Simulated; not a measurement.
# Mg8Ga15O32: results and run times by method

The system is a supercell of composition Mg8Ga15O32 with a charge of −1 per cell. A run at the HSE06 level (55 atoms, 1×1×1 shifted k mesh) needed 40 s, on one NVIDIA H100 GPU and 2 threads of an AMD EPYC 7R13 (Zen 3). Every run below took under a minute.

Cell: 55 atoms, edges of 8.360 Å, angles of 90°, 10.62 Å³ per atom. Single point with forces, populations, fields on a grid and analysis of states, run with an electronic-structure code. Settings: plane waves to 420 eV with PAW; a 1×1×1 shifted k mesh; no spin polarisation; symmetry off. HSE06 took 40 s on one NVIDIA H100 GPU and 2 threads of an AMD EPYC 7R13 (Zen 3). Result: gap 0.37 eV, largest force 0.186 eV/Å.

At one k point in this cell, the results of HSE06 may be off.

Starting cell: 55 atoms, edges of 8.360 Å, angles of 90°, 10.62 Å³ per atom. Its atoms' positions may differ from those above. Relaxation of the atoms, run with an electronic-structure code. Further output: populations. Settings: plane waves to 420 eV with PAW; a 1×1×1 shifted k mesh; no spin polarisation; symmetry off. PBEsol took 6.8 s on one NVIDIA H100 GPU and 2 threads of an AMD EPYC 7R13 (Zen 3). Result: no gap.

The HSE06 run was launched with `dft run in.yaml --threads 2 --pin off --max-ram 19000MiB --runs-dir r --events-out ev --progress --plain --backend cuda --devices 0, --max-vram 18GiB`.

Each time is the wall time of a single run on a shared host, where other jobs can slow it. Other jobs may have used the GPU too. The program was a development build of December 2026, and later builds may differ in speed. Gaps lie between the cell's highest filled and lowest empty level on the k mesh. The 1×1×1 mesh is coarse, and a denser one would cost more. Results belong to these settings; their convergence is not shown here.
